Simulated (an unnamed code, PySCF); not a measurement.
# Timings for C4H5F: PBE, CCSD(T) and more

C4H5F (SMILES C#CC(C)F) has 10 atoms, and is taken here as neutral and with spin multiplicity 1. A run at the CCSD(T)/def2-TZVPP level (225 basis functions) needed 3.2 min in the unnamed code, on 2 threads of an Arm Neoverse V1.

Neighbour distances: C–F 1.39 Å, C–C 1.20 to 1.51 Å, C–H 1.06 to 1.10 Å. Single points, computed with the unnamed code. Each one ran with 2 threads of an Arm Neoverse V1.

| Method | Basis | Energy (hartree) | Correlation energy (hartree) | HOMO–LUMO gap (eV) | Dipole (D) | Wall time | Notes |
| --- | --- | --- | --- | --- | --- | --- | --- |
| LDA | def2-TZVPP (225 functions) | −253.20871 | – | 6.01 | – | 1.8 s |  |
| revPBE-D4 | def2-TZVPP (225 functions) | −255.24470 | – | 6.13 | – | 2.9 s |  |
| B97M-V | def2-TZVPP (225 functions) | −255.27113 | – | 6.73 | – | 14 s |  |
| r²SCAN-D4 | def2-TZVPP (225 functions) | −255.16517 | – | 6.63 | 1.83 | 7.0 s | also forces |
| HSE06-D4 | def2-TZVPP (225 functions) | −255.00429 | – | 7.64 | – | 4.1 s |  |
| PBE0-D4 | def2-TZVPP (225 functions) | −255.01795 | – | 8.43 | – | 3.9 s |  |
| r²SCAN0-D4 | def2-TZVPP (225 functions) | −255.13462 | – | 8.76 | – | 7.0 s |  |
| B2PLYP | def2-TZVPP (225 functions) | −255.11078 | – | – | – | 8.5 s | 5 frozen orbitals |
| MP2 | def2-QZVPP (435 functions) | −254.82029 | −0.95590 | – | – | 34 s | 5 frozen orbitals |
| RPA@PBE | def2-TZVPP (225 functions) | −255.22096 | −1.41702 | – | – | 7.5 s | 5 frozen orbitals |
| CCSD(T) | def2-TZVPP (225 functions) | −254.81016 | −0.95677 | – | – | 3.2 min | 5 frozen orbitals |

On like hardware and at like settings, B2PLYP/def2-TZVPP took about 4.9 times as long as LDA/def2-TZVPP, RPA@PBE/def2-TZVPP about 4.3 times and CCSD(T)/def2-TZVPP about 110 times. No ratio to LDA/def2-TZVPP is drawn for r²SCAN-D4/def2-TZVPP or MP2/def2-QZVPP, since the runs differ in settings.

Another geometry was used too. Neighbour distances: C–F 1.38 Å, C–C 1.21 to 1.52 Å, C–H 1.07 to 1.11 Å. NMR calculations, run with PySCF 2.14.0 (with in-house routines). Settings: pcSseg-2 (250 functions); density fitting. Hardware for each run: 1 thread of an Intel Xeon Platinum 8259CL (Cascade Lake).

| Method | Mean C shielding (ppm) | Mean H shielding (ppm) | HOMO–LUMO gap (eV) |
| --- | --- | --- | --- |
| PBE | 109.5 | 28.77 | 6.00 |
| B3LYP | 110.0 | 28.98 | 7.79 |

The CCSD(T)/def2-TZVPP run was launched with `dft run in.yaml --threads 2 --pin off --events-out ev --progress --plain --max-ram 4352MiB`.

Times are wall-clock times, each measured once on a host shared with other jobs, which makes it rough. The unnamed code was a development build of December 2026, and later builds may differ in speed. Unless noted, its times include a search for a lower state from other starts. Results belong to these settings; their convergence is not shown here.
